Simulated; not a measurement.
# What PBE and CCSD(T) cost for CH5BClFSi

CH5BClFSi (SMILES B[Si](C)(F)Cl) has 10 atoms, and is taken here as neutral and with spin multiplicity 1. A run at the CCSD(T)/def2-TZVPP level (247 basis functions) took 2.4 min, on 4 threads of an Arm Neoverse V1. Every run below took under five minutes.

Neighbour distances include: Si–Cl 2.07 Å, Si–F 1.60 Å, Si–C 1.85 Å, B–Si 2.00 Å. Single points, computed with an electronic-structure code. Each one ran with 4 threads of an Arm Neoverse V1.

| Method | Basis | Energy (hartree) | Correlation energy (hartree) | HOMO–LUMO gap (eV) | Dipole (D) | Wall time | Notes |
| --- | --- | --- | --- | --- | --- | --- | --- |
| PBE-D4 | def2-TZVPP (247 functions) | −915.15684 | – | 3.31 | 2.02 | 2.6 s | also forces |
| r²SCAN-D4 | def2-TZVPP (247 functions) | −915.55191 | – | 3.93 | 2.12 | 5.0 s | also forces |
| PBE0-D4 | def2-TZVPP (247 functions) | −915.23987 | – | 5.58 | – | 3.2 s |  |
| ωB97M-V | def2-TZVPP (247 functions) | −915.58342 | – | 9.71 | 2.19 | 13 s | also forces |
| ωB97X-V | def2-TZVPP (247 functions) | −915.52807 | – | 10.17 | – | 8.0 s |  |
| B2PLYP | def2-TZVPP (247 functions) | −915.32252 | – | – | – | 5.5 s | 13 frozen orbitals |
| MP2 | def2-QZVPP (461 functions) | −914.46524 | −0.89941 | – | – | 23 s | 13 frozen orbitals |
| CCSD(T) | def2-TZVPP (247 functions) | −914.44816 | −0.91206 | – | – | 2.4 min | 13 frozen orbitals |

With matching settings and hardware, r²SCAN-D4/def2-TZVPP took about 2.0 times as long as PBE-D4/def2-TZVPP, and ωB97M-V/def2-TZVPP about 4.9 times. No ratio to PBE-D4/def2-TZVPP is drawn for the other higher levels, since the runs differ in settings.

The CCSD(T)/def2-TZVPP run was launched with `dft run in.yaml --threads 4 --pin off --events-out ev --progress --plain --max-ram 10444MiB`.

Times are wall-clock times, each measured once on a shared host, where other jobs can slow it. The program was a development build of December 2026, and later builds may differ in speed. Unless noted, its times include a search for a lower state from other starts. Results belong to these settings; their convergence is not shown here.
